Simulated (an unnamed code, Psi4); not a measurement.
# CuH2O2: results and run times by method

CuH2O2 has 5 atoms, and is taken here with a charge of −1 and with spin multiplicity 1. A run at the CCSD(T)/def2-TZVPPD level (181 basis functions) finished in 27 s in the unnamed code, on 4 threads of an Arm Neoverse V2, building on an earlier run.

Neighbour distances: Cu–O 1.82 Å, O–H 0.97 Å. Single points, run with the unnamed code. Settings: no search from other starts; started from an earlier run. Hardware for each run: 4 threads of an Arm Neoverse V2.

| Method | Basis | Energy (hartree) | Correlation energy (hartree) | HOMO–LUMO gap (eV) | Wall time | Notes |
| --- | --- | --- | --- | --- | --- | --- |
| BLYP-D4 | def2-TZVPD (146 functions) | −1792.42929 | – | 2.46 | 0.85 s |  |
| PBE-D4 | def2-TZVPD (146 functions) | −1791.94682 | – | 2.46 | 0.75 s |  |
| B97M-V | def2-TZVPD (146 functions) | −1791.94992 | – | 2.84 | 2.9 s |  |
| r²SCAN-D4 | def2-TZVPD (146 functions) | −1792.25288 | – | 3.03 | 1.8 s | also forces |
| HF | def2-TZVPD (146 functions) | −1789.92001 | – | 9.24 | 0.55 s |  |
| HSE06-D4 | def2-TZVPD (146 functions) | −1791.91518 | – | 3.83 | 1.1 s |  |
| PBE0-D4 | def2-TZVPD (146 functions) | −1791.92538 | – | 4.56 | 1.0 s |  |
| ωB97M-V | def2-TZVPD (146 functions) | −1792.19636 | – | 7.82 | 3.5 s |  |
| MP2 | def2-TZVPD (146 functions) | −1790.91383 | −0.99382 | – | 1.1 s | 11 frozen orbitals |
| RPA@PBE | def2-TZVPD (146 functions) | −1791.18731 | −1.33782 | – | 1.6 s | 11 frozen orbitals |
| CCSD(T) | def2-TZVPPD (181 functions) | −1790.96284 | −1.03896 | – | 27 s | 11 frozen orbitals |

No ratio to PBE-D4/def2-TZVPD is drawn for the higher levels, because of different settings or a start from an earlier run. The highest filled level lies above zero in at least one run, where the extra charge is then held only by the finite basis.

Another geometry was used too. Neighbour distances: Cu–O 1.76 to 1.77 Å, O–H 0.96 Å. Single points, computed with Psi4 1.11.

| Method | Basis | Energy (hartree) | Correlation energy (hartree) | HOMO–LUMO gap (eV) | Notes |
| --- | --- | --- | --- | --- | --- |
| PBE | def2-TZVP (119 functions) | −1791.92454 | – | 2.56 | also forces |
| TPSSh | def2-TZVP (119 functions) | −1792.31741 | – | 3.80 |  |
| DSD-PBEP86 | def2-TZVP (119 functions) | −1791.53257 | – | – | 7 frozen orbitals; density fitting for correlation |
| CCSD | pcseg-1 (69 functions) | −1790.33631 | −0.76852 | – | 7 frozen orbitals |

No ratio to PBE/def2-TZVP is drawn for TPSSh/def2-TZVP, DSD-PBEP86/def2-TZVP or CCSD/pcseg-1, since the runs differ in hardware and settings. The highest filled level lies above zero in at least one run, where the extra charge is then held only by the finite basis.

The CCSD(T)/def2-TZVPPD run was launched with `dft run in.yaml --threads 4 --pin off --events-out ev --progress --plain --max-ram 3916MiB`.

Times are wall-clock times, each measured once on a shared host, where other jobs can slow it. The unnamed code was a development build of December 2026, and later builds may differ in speed. Results belong to these settings; their convergence is not shown here.
